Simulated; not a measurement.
The cost of calculations on Sn24AsH34

Sn24AsH34 has 59 atoms, and is taken here with a charge of −1 and with spin multiplicity 3, which need not be its ground state. A run at the MP2/def2-SVP level (826 basis functions) finished in 42 s, on one NVIDIA H100 GPU and 11 threads of an AMD EPYC 7R13 (Zen 3), building on an earlier run.

Neighbour distances: Sn–Sn 2.80 to 3.37 Å, Sn–As 2.63 to 2.65 Å, Sn–H 1.72 to 1.75 Å. Single points, run with an electronic-structure code. Settings: unrestricted; no search from other starts; core potential; started from an earlier run. Each run used one NVIDIA H100 GPU and 11 threads of an AMD EPYC 7R13 (Zen 3).

Method     Basis                       Energy (hartree)  Correlation energy (hartree)  Wall time  Notes
PBE-D4     def2-TZVP (1452 functions)  −7399.87384       –                             18 s       density fitting
revPBE-D4  def2-TZVP (1452 functions)  −7401.30636       –                             18 s       density fitting
r²SCAN-D4  def2-TZVP (1452 functions)  −7402.16830       –                             19 s       density fitting
PBE0-D4    def2-TZVP (1452 functions)  −7400.20087       –                             35 s       density fitting
MP2        def2-SVP (826 functions)    −7377.44776       −3.01330                      42 s       105 frozen orbitals

No ratio to PBE-D4/def2-TZVP is drawn for r²SCAN-D4/def2-TZVP, PBE0-D4/def2-TZVP or MP2/def2-SVP, because of different settings or a start from an earlier run.

The MP2/def2-SVP run was launched with:
    dft run in.yaml --threads 11 --pin off --events-out ev --progress --plain --max-ram 174080MiB --backend cuda --devices 0, --max-vram 75GiB

Times are wall-clock times, each measured once on a shared host, where other jobs can slow it. The program was a development build of December 2026, and later builds may differ in speed. Results belong to these settings; their convergence is not shown here.
